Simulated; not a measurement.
# C2H2Zn at 8 levels of theory: results, times and hardware

C2H2Zn has 5 atoms, and is taken here with a charge of +1 and with spin multiplicity 2. A run at the CCSD(T)/def2-TZVPP level (154 basis functions) took 81 s, on 2 threads of an Intel Xeon Platinum 8488C (Sapphire Rapids). Every run below took under five minutes.

Neighbour distances: Zn–C 1.88 Å, C–C 1.21 Å, Zn–H 1.53 Å, C–H 1.07 Å. Single points, run with an electronic-structure code. Settings: unrestricted. Each run used 2 threads of an Intel Xeon Platinum 8488C (Sapphire Rapids).

| Method | Basis | Energy (hartree) | Correlation energy (hartree) | Wall time | Notes |
| --- | --- | --- | --- | --- | --- |
| PBE-D4 | def2-TZVPP (154 functions) | −1856.00863 | – | 81 s |  |
| r²SCAN-D4 | def2-TZVPP (154 functions) | −1856.31552 | – | 2.9 min |  |
| B3LYP-D4 | def2-TZVPP (154 functions) | −1856.43457 | – | 2.1 min |  |
| PBE0-D4 | def2-TZVPP (154 functions) | −1856.02634 | – | 2.2 min |  |
| ωB97M-V | def2-TZVPP (154 functions) | −1856.24743 | – | 71 s |  |
| B2PLYP | def2-TZVPP (154 functions) | −1856.02645 | – | 2.3 min | 11 frozen orbitals |
| MP2 | def2-QZVPP (274 functions) | −1855.16795 | −0.79628 | 1.9 min | 11 frozen orbitals |
| CCSD(T) | def2-TZVPP (154 functions) | −1855.07706 | −0.74970 | 81 s | 11 frozen orbitals |

No ratio to PBE-D4/def2-TZVPP is drawn for the higher levels, because of different settings or searches for a lower state.

The CCSD(T)/def2-TZVPP run was launched with `dft run in.yaml --threads 2 --pin off --events-out ev --progress --plain --max-ram 4352MiB`.

Times are wall-clock times, each measured once on a host shared with other jobs, which makes it rough. The program was a development build of December 2026, and later builds may differ in speed. Unless noted, its times include a search for a lower state from other starts. The results hold for the settings shown, and need not be converged.
